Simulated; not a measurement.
# The cost of calculations on C5H6BNS

C5H6BNS (SMILES Bc1cnc(C=C)s1) has 14 atoms, and is taken here as neutral and with spin multiplicity 1. A run at the CCSD(T)/def2-SVP level (146 basis functions) took 2.6 min, on 2 threads of an AMD EPYC (Zen 3).

Neighbour distances include: C–S 1.75 Å, C–N 1.33 to 1.35 Å, C–C 1.35 to 1.46 Å, B–C 1.52 Å. Single points, run with an electronic-structure code. Hardware for each run: 2 threads of an AMD EPYC (Zen 3).
- MP2 (def2-TZVPP, 343 functions; 12 frozen orbitals): 70 s; energy −670.82694 hartree, correlation energy −1.26107 hartree
- CCSD(T) (def2-SVP, 146 functions; 12 frozen orbitals): 2.6 min; energy −670.25349 hartree, correlation energy −1.12924 hartree

No cost ratio is given, since the runs differ in settings.

Another geometry was used too. Neighbour distances include: C–S 1.75 Å, C–N 1.30 to 1.33 Å, C–C 1.33 to 1.44 Å, B–C 1.52 Å. Single point, computed with an electronic-structure code. Settings: def2-SVP (146 functions); no search from other starts. r²SCAN-D4 took 12 s on 2 threads of an AMD EPYC (Zen 3). Result: energy −671.38670 hartree, HOMO–LUMO gap 3.09 eV.

The CCSD(T)/def2-SVP run was launched with `dft run input.yaml --threads 2 --pin off --max-ram 5220MiB --events-out events.jsonl --progress --plain --runs-dir runs`.

Each time is the wall time of a single run on a shared host, where other jobs can slow it. The program was a development build of December 2026, and later builds may differ in speed. Unless noted, its times include a search for a lower state from other starts. The results hold for the settings shown, and need not be converged.
